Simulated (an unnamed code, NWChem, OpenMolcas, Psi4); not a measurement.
# How long does CCSD(T) take for C2H3ClSi?

C2H3ClSi (SMILES ClC1=C[SiH2]1) has 7 atoms, and is taken here as neutral and with spin multiplicity 1. A run at the CCSD(T)/def2-TZVPP level (188 basis functions) finished in 73 s in the unnamed code, on 2 threads of an Arm Neoverse N1.

Neighbour distances include: C–Cl 1.70 Å, Si–C 1.80 to 1.82 Å, C–C 1.33 Å, Si–H 1.48 Å. Single points, computed with the unnamed code.

| Method | Basis | Energy (hartree) | Correlation energy (hartree) | HOMO–LUMO gap (eV) | Wall time | Hardware | Notes |
| --- | --- | --- | --- | --- | --- | --- | --- |
| PBE | def2-SVP (79 functions) | −826.89561 | – | 5.25 | 4.2 s | 1 thread, Arm Neoverse V2 |  |
| revPBE | def2-SVP (79 functions) | −827.17303 | – | 5.29 | 4.2 s | 1 thread, Arm Neoverse V2 |  |
| r²SCAN | def2-SVP (79 functions) | −827.23307 | – | 5.73 | 9.3 s | 1 thread, Arm Neoverse V2 |  |
| HF | def2-SVP (79 functions) | −825.53471 | – | 13.61 | 1.6 s | 1 thread, Arm Neoverse V2 |  |
| HSE06 | def2-SVP (79 functions) | −826.94977 | – | 6.76 | 6.3 s | 1 thread, Arm Neoverse V2 |  |
| PBE0 | def2-SVP (79 functions) | −826.96838 | – | 7.55 | 5.4 s | 1 thread, Arm Neoverse V2 |  |
| ωB97M-V | def2-SVP (79 functions) | −827.25790 | – | 11.74 | 53 s | 1 thread, Arm Neoverse V2 |  |
| B2PLYP | def2-SVP (79 functions) | −826.97072 | – | – | 9.0 s | 1 thread, Arm Neoverse V2 | 12 frozen orbitals |
| MP2 | def2-SVP (79 functions) | −826.02152 | −0.48681 | – | 1.9 s | 1 thread, Arm Neoverse V2 | 12 frozen orbitals |
| RPA@PBE | def2-SVP (79 functions) | −826.30485 | −0.80469 | – | 8.1 s | 1 thread, Arm Neoverse V2 | 12 frozen orbitals |
| CCSD(T) | def2-SVP (79 functions) | −826.07943 | −0.54472 | – | 8.7 s | 1 thread, Arm Neoverse V2 | 12 frozen orbitals |
| CCSD(T) | def2-TZVPP (188 functions) | −826.57394 | −0.68724 | – | 73 s | 2 threads, Arm Neoverse N1 | 12 frozen orbitals |

On like hardware and at like settings, ωB97M-V/def2-SVP took about 12 times as long as PBE/def2-SVP, MP2/def2-SVP about 0.44 times and RPA@PBE/def2-SVP about 1.9 times. A ratio under one can come from fewer iterations or a quieter host. No ratio to PBE/def2-SVP is drawn for B2PLYP/def2-SVP, CCSD(T)/def2-SVP or CCSD(T)/def2-TZVPP, since the runs differ in hardware or settings. MP2/def2-SVP gives 89 % of the correlation energy of CCSD(T)/def2-SVP.

The geometry is the same as above. Single points, run with Psi4 1.11. Settings: def2-SVP (79 functions).

| Method | Energy (hartree) | Correlation energy (hartree) | HOMO–LUMO gap (eV) | Dipole (D) | Hardware | Notes |
| --- | --- | --- | --- | --- | --- | --- |
| PBE | −826.89561 | – | 5.25 | 0.91 | 1 thread, Intel Xeon 6975P-C (Granite Rapids) | also forces |
| r²SCAN-D4 | −827.23473 | – | 5.72 | 1.12 | 1 thread, Intel Xeon Platinum 8259CL (Cascade Lake) | density fitting |
| HF | −825.53471 | – | 13.61 | 1.60 | 1 thread, Intel Xeon Platinum 8259CL (Cascade Lake) |  |
| B3LYP | −827.36776 | – | 7.13 | 1.05 | 1 thread, Intel Xeon Platinum 8488C (Sapphire Rapids) | also forces |
| DSD-PBEP86 | −826.52466 | – | – | – | 1 thread, Intel Xeon Platinum 8259CL (Cascade Lake) | 12 frozen orbitals; density fitting for correlation |
| MP2 | −826.02152 | −0.48681 | – | – | 1 thread, Intel Xeon Platinum 8259CL (Cascade Lake) | 12 frozen orbitals |
| MP3 | −826.05311 | −0.51839 | – | – | 1 thread, Intel Xeon Platinum 8259CL (Cascade Lake) | 12 frozen orbitals |
| CCSD(T) | −826.07943 | −0.54472 | – | – | 1 thread, Intel Xeon Platinum 8259CL (Cascade Lake) | 12 frozen orbitals |

MP2 gives 89 % of the correlation energy of CCSD(T).

The geometry is the same as above. Single points, computed with OpenMolcas 26.06. Settings: def2-SVP (79 functions). Hardware for each run: 1 thread of an AMD EPYC 7R43 (Zen 3).

| Method | Energy (hartree) | Correlation energy (hartree) | HOMO–LUMO gap (eV) | Dipole (D) | Notes |
| --- | --- | --- | --- | --- | --- |
| PBE | −826.89561 | – | 5.25 | 0.91 | also forces |
| r²SCAN | −827.23308 | – | 5.72 | 1.12 | also forces |
| HF | −825.53471 | – | 13.61 | 1.60 | also forces |
| PBE0 | −826.96838 | – | 7.55 | 1.15 | also forces |
| B2PLYP | −826.97072 | – | – | – | 12 frozen orbitals |
| MP2 | −826.02152 | −0.48681 | – | – | 12 frozen orbitals |
| CCSD(T) | −826.07943 | −0.54472 | – | – | 12 frozen orbitals |

MP2 gives 89 % of the correlation energy of CCSD(T).

The geometry is the same as above. Single points, run with NWChem 7.3.0. Settings: def2-SVP (79 functions). Each one ran with 1 thread of an Intel Xeon at 2.3 GHz.

| Method | Energy (hartree) | Correlation energy (hartree) | HOMO–LUMO gap (eV) | Dipole (D) | Notes |
| --- | --- | --- | --- | --- | --- |
| PBE | −826.89561 | – | – | 0.91 | also forces |
| HF | −825.53471 | – | 13.61 | 1.60 | also forces |
| PBE0 | −826.96838 | – | – | – | also forces |
| MP2 | −826.02152 | −0.48681 | – | – | 12 frozen orbitals; also forces |
| CCSD(T) | −826.07943 | −0.54472 | – | – | 12 frozen orbitals |

On like hardware and at like settings, PBE0 took about as long as PBE. No ratio to PBE is drawn for MP2 or CCSD(T), since the runs differ in settings. MP2 gives 89 % of the correlation energy of CCSD(T).

The CCSD(T)/def2-TZVPP run was launched with `dft run in.yaml --threads 2 --pin off --events-out ev --progress --plain --max-ram 4352MiB`.

Times are wall-clock times, each measured once on a shared host, where other jobs can slow it. The unnamed code was a development build of December 2026, and later builds may differ in speed. Unless noted, its times include a search for a lower state from other starts. The results hold for the settings shown, and need not be converged.
